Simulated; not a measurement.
# LaNi2P2: results and run times by method

The system is a crystal of composition LaNi2P2. A relaxation of cell and atoms at the r²SCAN level (5 atoms, 16×16×16 k mesh) finished in 5.1 min, on 4 threads of an Arm Neoverse V1.

Starting cell: 5 atoms, space group I4/mmm, edges of 5.597 Å, angles of 138°, 138° and 61°, 15.55 Å³ per atom. Relaxations of cell and atoms, computed with an electronic-structure code. Further output: DOS and fields on a grid. Settings: a 16×16×16 k mesh; no spin polarisation. Hardware for each run: 4 threads of an Arm Neoverse V1.
- LDA (plane waves to 420 eV with PAW): 2.5 min; relaxed volume 14.59 Å³/atom, no gap
- PBE (plane waves to 420 eV with PAW): 1.7 min; relaxed volume 15.55 Å³/atom, no gap
- r²SCAN (plane waves to 500 eV with PAW): 5.1 min; relaxed volume 15.45 Å³/atom, no gap

No ratio to PBE is drawn for r²SCAN, since the runs differ in settings.

The r²SCAN run was launched with `dft run input.yaml --threads 4 --pin off --max-ram 8192MiB --backend cpu --events-out ev --progress --plain --runs-dir out`.

Times are wall-clock times, each measured once on a host shared with other jobs, which makes it rough. The times of the program are those of a development build of December 2026. Results belong to these settings; their convergence is not shown here.
